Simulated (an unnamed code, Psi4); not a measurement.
# BSiNH5: results and run times by method

BSiNH5 has 8 atoms, and is taken here with a charge of −1 and with spin multiplicity 1. A run at the CCSD(T)/def2-TZVPPD level (207 basis functions) needed 50 s in the unnamed code, on 2 threads of an Arm Neoverse V1. Every run below took under a minute.

Neighbour distances include: Si–N 1.86 Å, B–N 1.38 Å, Si–H 1.54 to 1.55 Å, N–H 1.01 Å. Single points, computed with the unnamed code. Settings: def2-TZVPPD (207 functions). Hardware for each run: 2 threads of an Arm Neoverse V1.

| Method | Energy (hartree) | Correlation energy (hartree) | HOMO–LUMO gap (eV) | Wall time | Notes |
| --- | --- | --- | --- | --- | --- |
| PBE-D4 | −371.92274 | – | – | 2.3 s |  |
| r²SCAN-D4 | −372.10499 | – | – | 4.6 s |  |
| B3LYP-D4 | −372.23070 | – | – | 3.5 s |  |
| PBE0-D4 | −371.95978 | – | 3.61 | 3.1 s |  |
| ωB97M-V | −372.11872 | – | – | 11 s |  |
| CCSD(T) | −371.55902 | −0.52227 | – | 50 s | 7 frozen orbitals |

On like hardware and at like settings, r²SCAN-D4 took about 2.0 times as long as PBE-D4, ωB97M-V about 4.9 times and CCSD(T) about 22 times.

Another geometry was used too. Neighbour distances include: Si–N 1.80 Å, B–N 1.36 Å, Si–H 1.50 to 1.52 Å, N–H 1.01 Å. Single points, run with Psi4 1.11. Settings: 6-311+G** (104 functions). Each run used 1 thread of an Intel Xeon Platinum 8223CL (Skylake/Cascade Lake).

| Method | Energy (hartree) | Correlation energy (hartree) | HOMO–LUMO gap (eV) | Notes |
| --- | --- | --- | --- | --- |
| HF | −371.01767 | – | 6.20 | also forces |
| MP2 | −371.40616 | −0.38849 | – | 7 frozen orbitals |

The CCSD(T)/def2-TZVPPD run was launched with `dft run in.yaml --threads 2 --pin off --events-out ev --progress --plain --max-ram 4352MiB`.

Times are wall-clock times, each measured once on a host shared with other jobs, which makes it rough. The unnamed code was a development build of December 2026, and later builds may differ in speed. Unless noted, its times include a search for a lower state from other starts. The results hold for the settings shown, and need not be converged.
